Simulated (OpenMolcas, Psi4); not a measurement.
# The cost of calculations on CH6BNO2

CH6BNO2 has 11 atoms, and is taken here with a charge of +1 and with spin multiplicity 2. A run at the CCSD(T)/6-31G* level (82 basis functions) needed 67 s in OpenMolcas, on 1 thread of an Intel Xeon 6975P-C (Granite Rapids).

Neighbour distances include: C–O 1.40 Å, B–O 1.37 to 1.38 Å, B–N 1.41 Å, O–H 0.96 Å. Single points, computed with OpenMolcas 26.06. Settings: 6-31G* (82 functions). Each one ran with 1 thread of an Intel Xeon 6975P-C (Granite Rapids).

| Method | Energy (hartree) | Wall time | Notes |
| --- | --- | --- | --- |
| PBE | −271.21733 | 62 s | unrestricted |
| SVWN5 | −269.34789 | 51 s | unrestricted |
| M06-L | −271.50645 | 2.1 min | unrestricted |
| r²SCAN | −271.38954 | 1.9 min | unrestricted |
| HF | −270.03121 | 6.6 s | unrestricted |
| B3LYP | −271.54038 | 53 s | unrestricted |
| BHLYP | −271.39096 | 48 s | unrestricted |
| PBE0 | −271.22664 | 56 s | unrestricted |
| CCSD(T) | −270.77128 | 67 s | 5 frozen orbitals; restricted open-shell |

With matching settings and hardware, M06-L took about 2.1 times as long as PBE, and PBE0 about 0.89 times. A ratio under one can come from fewer iterations or a quieter host. No ratio to PBE is drawn for r²SCAN or CCSD(T), because of different settings or possibly different loads on the hosts.

The geometry is the same as above. Single points, computed with Psi4 1.11. Settings: 6-31G* (82 functions); unrestricted. Each one ran with 1 thread of an Intel Xeon Platinum 8259CL (Cascade Lake).

| Method | Energy (hartree) | Correlation energy (hartree) | Notes |
| --- | --- | --- | --- |
| HF | −269.99770 | – | also forces |
| B3LYP | −271.54038 | – | also forces |
| DSD-PBEP86 | −270.96745 | – | 5 frozen orbitals; density fitting for correlation |
| MP2 | −270.68087 | −0.68317 | 5 frozen orbitals |
| MP3 | −270.71155 | −0.71385 | 5 frozen orbitals |

The CCSD(T) run was launched with `pymolcas run.input > run.log`.

Times are wall-clock times, each measured once on a host shared with other jobs, which makes it rough. The results hold for the settings shown, and need not be converged.
